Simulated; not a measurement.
# How long does r²SCAN take for PbBiCl5?

The system is a periodic cell of composition PbBiCl5. A run at the r²SCAN level (7 atoms, 6×4×4 k mesh) took 2.7 min, on 4 threads of an Arm Neoverse V2, building on an earlier run. Every run below took under five minutes.

Cell: 7 atoms, edges of 4.353, 6.057 and 9.127 Å, angles of 92.6°, 90° and 90.5°, 34.34 Å³ per atom. Single points, computed with an electronic-structure code. Settings: no spin polarisation. Each run used 4 threads of an Arm Neoverse V2.

| Method | Basis | k mesh | Gap (eV) | Pressure (GPa) | Largest force (eV/Å) | Wall time | Notes |
| --- | --- | --- | --- | --- | --- | --- | --- |
| PBE | PAW, 420 eV | 4×4×2 | 3.23 | 0.0 | 0.009 | 3.7 s | also forces and stress |
| r²SCAN | PAW, 500 eV | 6×4×4 | 3.61 | – | – | 2.7 min | started from an earlier run; also bands on a path |

No cost ratio is given, since the runs differ in settings.

The r²SCAN run was launched with `dft run input.yaml --threads 4 --pin off --max-ram 8192MiB --backend cpu --events-out ev --progress --plain --runs-dir out`.

Each time is the wall time of a single run on a host shared with other jobs, which makes it rough. The times of the program are those of a development build of December 2026. Gaps are read on the k mesh, which can miss the band edges. Results belong to these settings; their convergence is not shown here.
